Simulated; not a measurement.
# Sc3Au: results and run times by method

The system is a crystal of composition Sc3Au. A relaxation of cell and atoms at the r²SCAN level (8 atoms, 6×6×6 k mesh) needed 61 s, on 2 threads of an Intel Xeon 6975P-C (Granite Rapids), building on an earlier run. Every run below took under five minutes.

Starting cell: 8 atoms, space group Pm-3n, edges of 5.485 Å, angles of 90°, 20.62 Å³ per atom. Relaxation of cell and atoms, run with an electronic-structure code. Further output: DOS, Bader charges, populations and fields on a grid. Settings: plane waves to 500 eV with PAW; a 6×6×6 k mesh; no spin polarisation; started from an earlier run. r²SCAN took 61 s on 2 threads of an Intel Xeon 6975P-C (Granite Rapids). Result: relaxed volume 20.89 Å³/atom, no gap.

Starting cell: 8 atoms, space group Pm-3n, edges of 5.535 Å, angles of 90°, 21.20 Å³ per atom. Relaxation of cell and atoms, computed with an electronic-structure code. Further output: fields on a grid. Settings: plane waves to 420 eV with PAW; an 8×8×8 k mesh; no spin polarisation. PBE took 2.1 min on 1 thread of an Arm Neoverse V1. Result: relaxed volume 21.18 Å³/atom, no gap.

The r²SCAN run was launched with `dft run input.yaml --threads 2 --pin off --max-ram 2560MiB --backend cpu --events-out ev --progress --plain --runs-dir out`.

Each time is the wall time of a single run on a shared host, where other jobs can slow it. The times of the program are those of a development build of December 2026. The results hold for the settings shown, and need not be converged.
